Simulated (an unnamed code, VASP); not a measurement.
# How long does r²SCAN take for Mg2CdS3?

The system is a crystal of composition Mg2CdS3. A relaxation of cell and atoms at the r²SCAN+rVV10 level (6 atoms, 8×8×8 k mesh) took 3.9 min in the unnamed code, on 2 threads of an Arm Neoverse V2.

Starting cell: 6 atoms, space group Immm, edges of 7.830 Å, angles of 154.1°, 144.7° and 44.3°, 20.15 Å³ per atom. Relaxation of cell and atoms, run with the unnamed code. Further output: fields on a grid. Settings: plane waves to 500 eV with PAW; an 8×8×8 k mesh; no spin polarisation. r²SCAN+rVV10 took 3.9 min on 2 threads of an Arm Neoverse V2. Result: relaxed volume 20.54 Å³/atom, no gap.

The cell is the same as at the start above. Single point with forces and stress, computed with VASP 6.6.1. Settings: plane waves to 600 eV with PAW (Cd, Mg, S); an 8×8×8 k mesh; no spin polarisation; PBEsol. Result: no gap, pressure 0.2 GPa, largest force 0.050 eV/Å.

The r²SCAN+rVV10 run was launched with `dft run input.yaml --threads 2 --pin off --max-ram 2211MiB --backend cpu --events-out ev --progress --plain --runs-dir out`.

Each time is the wall time of a single run on a host shared with other jobs, which makes it rough. The times of the unnamed code are those of a development build of December 2026. Results belong to these settings; their convergence is not shown here.
